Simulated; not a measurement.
# Timings for C10H7F3O2: BHLYP and r²SCAN50

C10H7F3O2 has 22 atoms, and is taken here with a charge of +1 and with spin multiplicity 2. A run at the r²SCAN50/def2-TZVPP level (563 basis functions) took 5.5 s, on one NVIDIA H100 GPU and 11 threads of an AMD EPYC 7R13 (Zen 3). Every run below took under ten seconds.

Neighbour distances include: C–F 1.34 to 1.41 Å, C–O 1.17 to 1.50 Å, C–C 1.20 to 1.58 Å, O–H 0.89 Å. The geometry need not be a minimum. Single point with forces, run with an electronic-structure code. Settings: def2-TZVPP (563 functions); restricted open-shell. r²SCAN50 took 5.5 s on one NVIDIA H100 GPU and 11 threads of an AMD EPYC 7R13 (Zen 3). Result: energy −834.36719 hartree.

Another geometry was used too. Neighbour distances: C–F 1.14 to 1.37 Å, C–O 1.10 to 1.42 Å, C–C 1.16 to 1.76 Å, C–H 1.02 to 1.22 Å. No bond of normal length joins C10H5F3O2, H and H, which come within 1.41 Å. The geometry need not be a minimum. Single point with forces, computed with an electronic-structure code. Settings: aug-cc-pVDZ (408 functions); unrestricted. BHLYP-D3(BJ) took 8.0 s on one NVIDIA H100 GPU and 11 threads of an AMD EPYC 7R13 (Zen 3). Result: energy −834.00845 hartree.

The r²SCAN50/def2-TZVPP run was launched with `dft run in.yaml --threads 11 --pin off --events-out ev --progress --plain --max-ram 120832MiB --backend cuda --devices 0, --max-vram 75GiB`.

Each time is the wall time of a single run on a shared host, where other jobs can slow it. The times of the program are those of a development build of December 2026. Unless noted, its times include a search for a lower state from other starts. The results hold for the settings shown, and need not be converged.
